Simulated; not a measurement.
Timings for C3H6BCl: LDA, CCSD(T) and more

C3H6BCl (SMILES BC=CCCl) has 11 atoms, and is taken here as neutral and with spin multiplicity 1. A run at the CCSD(T)/def2-TZVPP level (250 basis functions) took 92 s, on 4 threads of an Arm Neoverse V2.

Neighbour distances include: C–Cl 1.79 Å, C–C 1.34 to 1.48 Å, B–C 1.53 Å, C–H 1.09 Å. Single points, computed with an electronic-structure code. Hardware for each run: 4 threads of an Arm Neoverse V2.

Method      Basis                       Energy (hartree)  Correlation energy (hartree)  HOMO–LUMO gap (eV)  Dipole (D)  Wall time  Notes
LDA         def2-TZVPP (250 functions)  −600.10748        –                             3.85                –           1.0 s
revPBE-D4   def2-TZVPP (250 functions)  −602.90104        –                             4.00                –           1.5 s
B97M-V      def2-TZVPP (250 functions)  −602.89852        –                             4.51                –           7.0 s
r²SCAN-D4   def2-TZVPP (250 functions)  −602.87955        –                             4.45                1.66        3.6 s      also forces
HSE06-D4    def2-TZVPP (250 functions)  −602.65547        –                             5.31                –           2.3 s
PBE0-D4     def2-TZVPP (250 functions)  −602.67280        –                             6.09                –           2.1 s
r²SCANh-D4  def2-TZVPP (250 functions)  −602.87348        –                             5.23                –           3.7 s
B2PLYP      def2-TZVPP (250 functions)  −602.73567        –                             –                   –           3.9 s      9 frozen orbitals
MP2         def2-QZVPP (478 functions)  −602.16732        −0.83552                      –                   –           16 s       9 frozen orbitals
RPA@PBE     def2-TZVPP (250 functions)  −602.58249        −1.31959                      –                   –           3.8 s      9 frozen orbitals
CCSD(T)     def2-TZVPP (250 functions)  −602.18119        −0.86868                      –                   –           92 s       9 frozen orbitals

On like hardware and at like settings, B2PLYP/def2-TZVPP took about 3.9 times as long as LDA/def2-TZVPP, RPA@PBE/def2-TZVPP about 3.8 times and CCSD(T)/def2-TZVPP about 92 times. No ratio to LDA/def2-TZVPP is drawn for r²SCAN-D4/def2-TZVPP or MP2/def2-QZVPP, since the runs differ in settings.

The CCSD(T)/def2-TZVPP run was launched with:
    dft run in.yaml --threads 4 --pin off --events-out ev --progress --plain --max-ram 10444MiB

Times are wall-clock times, each measured once on a host shared with other jobs, which makes it rough. The times of the program are those of a development build of December 2026. Unless noted, its times include a search for a lower state from other starts. Results belong to these settings; their convergence is not shown here.
